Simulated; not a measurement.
What r²SCAN and CCSD(T) cost for C5H6OSe

C5H6OSe (SMILES Cc1c[se]c(O)c1) has 13 atoms, and is taken here as neutral and with spin multiplicity 1. A run at the CCSD(T)/def2-SVP level (146 basis functions) finished in 93 s, on 2 threads of an Arm Neoverse V1. Every run below took under five minutes.

Neighbour distances include: C–Se 1.88 to 1.89 Å, C–O 1.35 Å, C–C 1.38 to 1.50 Å, O–H 0.98 Å. Single points, computed with an electronic-structure code. Hardware for each run: 2 threads of an Arm Neoverse V1.

Method   Basis                       Energy (hartree)  Correlation energy (hartree)  Wall time  Notes
MP2      def2-TZVPP (318 functions)  −2668.92646       −1.32287                      21 s       15 frozen orbitals
CCSD(T)  def2-SVP (146 functions)    −2668.16943       −1.16869                      93 s       15 frozen orbitals

No ratio is drawn from the two times, since the runs differ in settings.

Another geometry was used too. Neighbour distances include: C–Se 1.87 Å, C–O 1.35 Å, C–C 1.35 to 1.49 Å, O–H 0.96 Å. Single point, computed with an electronic-structure code. Settings: def2-SVP (146 functions); no search from other starts. r²SCAN-D4 took 4.2 s on 2 threads of an Arm Neoverse V1. Result: energy −2670.24939 hartree, HOMO–LUMO gap 4.44 eV.

The CCSD(T)/def2-SVP run was launched with:
    dft run input.yaml --threads 2 --pin off --max-ram 5220MiB --events-out events.jsonl --progress --plain --runs-dir runs

Times are wall-clock times, each measured once on a host shared with other jobs, which makes it rough. The program was a development build of December 2026, and later builds may differ in speed. Unless noted, its times include a search for a lower state from other starts. The results hold for the settings shown, and need not be converged.
